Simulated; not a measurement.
# The cost of calculations on HfNCl

HfNCl has 3 atoms, and is taken here as neutral and with spin multiplicity 5, which need not be its ground state. A run at the CCSDT(Q)/def2-SVP level (64 basis functions) took 52 s, on one NVIDIA H100 GPU and 2 threads of an AMD EPYC 7R13 (Zen 3). Every run below took under five minutes.

Neighbour distances: Hf–Cl 2.36 Å, Hf–N 2.03 Å. Single points, run with an electronic-structure code. Settings: def2-SVP (64 functions); unrestricted; core potential.

| Method | Energy (hartree) | Correlation energy (hartree) | Dipole (D) | Wall time | Hardware | Notes |
| --- | --- | --- | --- | --- | --- | --- |
| PBE | −562.40821 | – | – | 22 s | 1 thread, AMD EPYC 7R13 (Zen 3) |  |
| r²SCAN | −562.61239 | – | 0.82 | 61 s | 1 thread, AMD EPYC 7R13 (Zen 3) | also forces |
| HF | −561.18700 | – | – | 4.4 s | 1 thread, AMD EPYC 7R13 (Zen 3) |  |
| B3LYP | −562.67223 | – | – | 10 s | 1 thread, AMD EPYC 7R13 (Zen 3) |  |
| HSE06 | −562.40403 | – | – | 12 s | 1 thread, AMD EPYC 7R13 (Zen 3) |  |
| PBE0 | −562.41542 | – | 0.88 | 13 s | 1 thread, AMD EPYC 7R13 (Zen 3) | also forces |
| B2PLYP | −562.26820 | – | – | 20 s | 1 thread, AMD EPYC 7R13 (Zen 3) | 10 frozen orbitals |
| RPA@PBE | −561.65732 | −0.52209 | – | 36 s | 1 thread, AMD EPYC 7R13 (Zen 3) | 10 frozen orbitals |
| CCSD(T) | −561.50494 | −0.31798 | – | 59 s | 1 thread, AMD EPYC 7R13 (Zen 3) | 10 frozen orbitals; also forces |
| CCSDT(Q) | −561.50703 | −0.32007 | – | 52 s | 1 × NVIDIA H100 + 2 threads, AMD EPYC 7R13 (Zen 3) | 10 frozen orbitals |

No ratio to PBE is drawn for the higher levels, because of different hardware or settings or searches for a lower state. CCSDT(Q) lies 2.09 millihartree below CCSD(T).

The CCSDT(Q) run was launched with `dft run in.yaml --threads 2 --pin off --events-out ev --progress --plain --max-ram 16896MiB --backend cuda --devices 0, --max-vram 18GiB`.

Times are wall-clock times, each measured once on a host shared with other jobs, which makes it rough. Other jobs may have used the GPU too. The times of the program are those of a development build of December 2026. Unless noted, its times include a search for a lower state from other starts. The results hold for the settings shown, and need not be converged.
